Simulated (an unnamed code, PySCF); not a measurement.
# C4H10N2Si at 6 levels of theory: results, times and hardware

C4H10N2Si (SMILES C=CC1CN[SiH2]N1) has 17 atoms, and is taken here as neutral and with spin multiplicity 1. A run at the CCSD(T)/def2-SVP level (152 basis functions) finished in 41 s in the unnamed code, on 4 threads of an Arm Neoverse V1.

Neighbour distances include: Si–N 1.72 Å, C–N 1.45 Å, C–C 1.32 to 1.53 Å, Si–H 1.47 Å. NMR calculations, computed with PySCF 2.14.0 (with in-house routines). Settings: density fitting.
- LDA (aug-cc-pVDZ, 255 functions; also field gradients and a triplet excitation): mean C shielding 101.0 ppm, mean H shielding 27.10 ppm, HOMO–LUMO gap 4.31 eV
- OLYP (pcSseg-1, 176 functions): mean C shielding 90.3 ppm, mean H shielding 27.90 ppm, HOMO–LUMO gap 4.58 eV
- PBE0 (pcSseg-1, 176 functions; also field gradients): mean C shielding 91.0 ppm, mean H shielding 27.90 ppm, HOMO–LUMO gap 6.91 eV

No ratio to LDA/aug-cc-pVDZ is drawn for PBE0/pcSseg-1, since the runs differ in settings.

Another geometry was used too. Neighbour distances include: Si–N 1.74 Å, C–N 1.45 to 1.46 Å, C–C 1.33 to 1.54 Å, Si–H 1.50 Å. Single points, run with the unnamed code. Each one ran with 4 threads of an Arm Neoverse V1.
- MP2 (def2-TZVPP, 368 functions; 11 frozen orbitals): 12 s; energy −556.45350 hartree, correlation energy −1.19709 hartree
- CCSD(T) (def2-SVP, 152 functions; 11 frozen orbitals): 41 s; energy −555.92642 hartree, correlation energy −1.07738 hartree

No cost ratio is given, since the runs differ in settings.

Another geometry was used too. Neighbour distances include: Si–N 1.72 Å, C–N 1.44 Å, C–C 1.32 to 1.54 Å, Si–H 1.47 Å. Single point, computed with the unnamed code. Settings: def2-SVP (152 functions); no search from other starts. r²SCAN-D4 took 2.7 s on 4 threads of an Arm Neoverse V1. Result: energy −556.96709 hartree.

The CCSD(T)/def2-SVP run was launched with `dft run input.yaml --threads 4 --pin off --max-ram 7830MiB --events-out events.jsonl --progress --plain --runs-dir runs`.

Times are wall-clock times, each measured once on a shared host, where other jobs can slow it. The unnamed code was a development build of December 2026, and later builds may differ in speed. Unless noted, its times include a search for a lower state from other starts. Results belong to these settings; their convergence is not shown here.
